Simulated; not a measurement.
# What LDA and CCSD(T) cost for GeSi2NH7ClF

GeSi2NH7ClF (SMILES [F][GeH]([Cl])[N]([SiH3])[SiH3]) has 13 atoms, and is taken here as neutral and with spin multiplicity 1. A run at the CCSD(T)/def2-TZVPP level (334 basis functions) finished in 26 s, on one NVIDIA H100 GPU and 2 threads of an AMD EPYC 7R13 (Zen 3). Every run below took under a minute.

Neighbour distances include: Ge–Cl 2.13 Å, Ge–F 1.73 Å, Ge–N 1.81 Å, Si–N 1.74 to 1.75 Å. Single points, computed with an electronic-structure code. Each one ran with one NVIDIA H100 GPU and 2 threads of an AMD EPYC 7R13 (Zen 3).

| Method | Basis | Energy (hartree) | Correlation energy (hartree) | HOMO–LUMO gap (eV) | Dipole (D) | Wall time | Notes |
| --- | --- | --- | --- | --- | --- | --- | --- |
| LDA | def2-TZVPP (334 functions) | −3267.13580 | – | 5.02 | – | 17 s |  |
| revPBE-D4 | def2-TZVPP (334 functions) | −3274.83793 | – | 5.28 | – | 17 s |  |
| B97M-V | def2-TZVPP (334 functions) | −3274.53796 | – | 5.85 | – | 19 s |  |
| r²SCAN-D4 | def2-TZVPP (334 functions) | −3275.07564 | – | 5.83 | 1.94 | 21 s | also forces |
| HSE06-D4 | def2-TZVPP (334 functions) | −3274.39533 | – | 6.69 | – | 18 s |  |
| PBE0-D4 | def2-TZVPP (334 functions) | −3274.42359 | – | 7.46 | – | 29 s |  |
| r²SCAN0-D4 | def2-TZVPP (334 functions) | −3275.02809 | – | 7.86 | – | 24 s |  |
| PBE-QIDH | def2-TZVPP (334 functions) | −3273.82314 | – | – | – | 22 s | 26 frozen orbitals |
| MP2 | def2-QZVPP (623 functions) | −3272.52752 | −1.48948 | – | – | 28 s | 26 frozen orbitals |
| RPA@PBE | def2-TZVPP (334 functions) | −3272.75004 | −1.89831 | – | – | 20 s | 26 frozen orbitals |
| CCSD(T) | def2-TZVPP (334 functions) | −3272.20762 | −1.25082 | – | – | 26 s | 26 frozen orbitals |

No ratio to LDA/def2-TZVPP is drawn for the higher levels, because of different settings or a GPU on a shared host. A busy host probably lengthened several of these runs.

The CCSD(T)/def2-TZVPP run was launched with `dft run in.yaml --threads 2 --pin off --events-out ev --progress --plain --max-ram 32768MiB --backend cuda --devices 0, --max-vram 18GiB`.

Times are wall-clock times, each measured once on a host shared with other jobs, which makes it rough. Other jobs may have used the GPU too. The times of the program are those of a development build of December 2026. Unless noted, its times include a search for a lower state from other starts. The results hold for the settings shown, and need not be converged.
